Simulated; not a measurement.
# The cost of calculations on MgV2Mn2O8

The system is a crystal of composition MgV2Mn2O8. A run at the r²SCAN level (13 atoms, 4×5×5 k mesh) took 8.2 min, on 1 thread of an Arm Neoverse V1. Every run below took under ten minutes.

Cell: 13 atoms, space group Amm2, edges of 6.525, 5.319 and 5.319 Å, angles of 66.5°, 90° and 90°, 13.02 Å³ per atom. Single points with forces, stress, populations and field gradients, computed with an electronic-structure code. Settings: a 4×5×5 k mesh; spin-polarised. Each run used 1 thread of an Arm Neoverse V1.

| Method | Basis | Gap (eV) | Pressure (GPa) | Largest force (eV/Å) | Wall time |
| --- | --- | --- | --- | --- | --- |
| PBE | PAW, 420 eV | 1.32 | −4.8 | 0.545 | 4.4 min |
| r²SCAN | PAW, 500 eV | 1.80 | −8.6 | 1.074 | 8.2 min |

No ratio is drawn from the two times, since the runs differ in settings. The forces show that the atoms are well away from equilibrium.

The r²SCAN run was launched with `dft run input.yaml --threads 1 --pin off --max-ram 3072MiB --backend cpu --events-out ev --progress --plain --runs-dir out`.

Each time is the wall time of a single run on a host shared with other jobs, which makes it rough. The program was a development build of December 2026, and later builds may differ in speed. With spin, its times can include a search for a lower state. Gaps are read on the k mesh, which can miss the band edges. Results belong to these settings; their convergence is not shown here.
